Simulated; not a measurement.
# Mg3Al at 3 levels of theory: results, times and hardware

Mg3Al has 4 atoms, and is taken here with a charge of +1 and with spin multiplicity 3, which need not be its ground state. A run at the PBE0-D4/def2-TZVP level (133 basis functions) took 8.0 s, on 4 threads of an Arm Neoverse V1. Every run below took under a minute.

Neighbour distances: Mg–Al 2.78 Å, Mg–Mg 3.02 Å. Single points, run with an electronic-structure code. Settings: def2-TZVP (133 functions); unrestricted; no search from other starts. Each one ran with 4 threads of an Arm Neoverse V1.

| Method | Energy (hartree) | Wall time | Notes |
| --- | --- | --- | --- |
| PBE-D4 | −841.90200 | 5.5 s | started from an earlier run |
| r²SCAN-D4 | −842.28539 | 13 s | started from an earlier run |
| PBE0-D4 | −841.97154 | 8.0 s |  |

No ratio to PBE-D4 is drawn for r²SCAN-D4 or PBE0-D4, because of different settings or a start from an earlier run.

The PBE0-D4 run was launched with `dft run in.yaml --threads 4 --pin off --events-out ev --progress --plain --max-ram 3916MiB`.

Each time is the wall time of a single run on a host shared with other jobs, which makes it rough. The program was a development build of December 2026, and later builds may differ in speed. Results belong to these settings; their convergence is not shown here.
